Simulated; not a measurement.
# How long does HSE06 take for PbSnS2?

The system is a crystal of composition PbSnS2. A run at the HSE06 level (8 atoms, 6×6×2 k mesh) took 5.7 min, on 4 threads of an Intel Xeon at 2.7 GHz.

Cell: 8 atoms, space group P2_1/m, edges of 4.004, 4.075 and 10.991 Å, angles of 90.5°, 90° and 90°, 22.41 Å³ per atom. Single points with forces, stress and bands on a path, run with an electronic-structure code. Settings: plane waves to 420 eV with PAW; no spin polarisation.

| Method | k mesh | Gap (eV) | Pressure (GPa) | Largest force (eV/Å) | Wall time | Hardware |
| --- | --- | --- | --- | --- | --- | --- |
| LDA-D3(BJ) | 10×10×4 | 0.44 | 0.0 | 0.001 | 23 s | 4 threads, Intel Xeon Platinum 8488C (Sapphire Rapids) |
| HSE06 | 6×6×2 | 0.74 | 6.8 | 0.170 | 5.7 min | 4 threads, Intel Xeon at 2.7 GHz |

No cost ratio is given, since the runs differ in hardware and settings.

The HSE06 run was launched with `dft run input.yaml --threads 4 --pin off --max-ram 10240MiB --backend cpu --events-out ev --progress --plain --runs-dir out`.

Each time is the wall time of a single run on a host shared with other jobs, which makes it rough. The program was a development build of December 2026, and later builds may differ in speed. Gaps are read on the k mesh, which can miss the band edges. Results belong to these settings; their convergence is not shown here.
